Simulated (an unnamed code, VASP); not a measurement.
# The cost of calculations on Cu16O7

The system is a supercell of composition Cu16O7 with a charge of +2 per cell. A run at the HSE06 level (23 atoms, 1×1×1 shifted k mesh) needed 18 s in the unnamed code, on 8 threads of an Intel Xeon 6975P-C (Granite Rapids).

Cell: 23 atoms, edges of 7.446 Å, angles of 109.5°, 13.82 Å³ per atom. Single points with forces, run with the unnamed code. Settings: a 1×1×1 shifted k mesh; no spin polarisation. Each one ran with 8 threads of an Intel Xeon 6975P-C (Granite Rapids).
- LDA (plane waves to 420 eV with PAW (an earlier set)): 1.5 s; gap 0.47 eV, largest force 0.336 eV/Å
- PBEsol (plane waves to 420 eV with PAW (an earlier set)): 1.6 s; gap 0.48 eV, largest force 0.158 eV/Å
- r²SCAN (plane waves to 500 eV with PAW (an earlier set)): 3.3 s; gap 0.58 eV, largest force 0.128 eV/Å
- HSE06 (plane waves to 420 eV with PAW (an earlier set)): 18 s; gap 1.38 eV, largest force 0.361 eV/Å

With matching settings and hardware, HSE06 took about 12 times as long as LDA. No ratio to LDA is drawn for r²SCAN, since the runs differ in settings. From LDA to HSE06 the gap goes from 0.47 to 1.38 eV. At one k point in this cell, the results of HSE06 may be off.

The cell is the same as above. Single point with forces, stress and fields on a grid, computed with VASP 6.6.1. Settings: plane waves to 520 eV with PAW (Cu, O); a 1×1×1 shifted k mesh; no spin polarisation; symmetry off; HSE06 (PRECFOCK = Fast) on one NVIDIA H100 GPU and 1 MPI rank on an AMD EPYC 7R13 (Zen 3). Result: largest force 0.345 eV/Å.

The HSE06 (unnamed code) run was launched with `dft run input.yaml --threads 8 --pin off --max-ram 18841MiB --backend cpu --events-out ev --progress --plain --runs-dir out`.

Times are wall-clock times, each measured once on a shared host, where other jobs can slow it. The unnamed code was a development build of December 2026, and later builds may differ in speed. Gaps lie between the cell's highest filled and lowest empty level on the k mesh. The 1×1×1 mesh is coarse, and a denser one would cost more. Results belong to these settings; their convergence is not shown here.
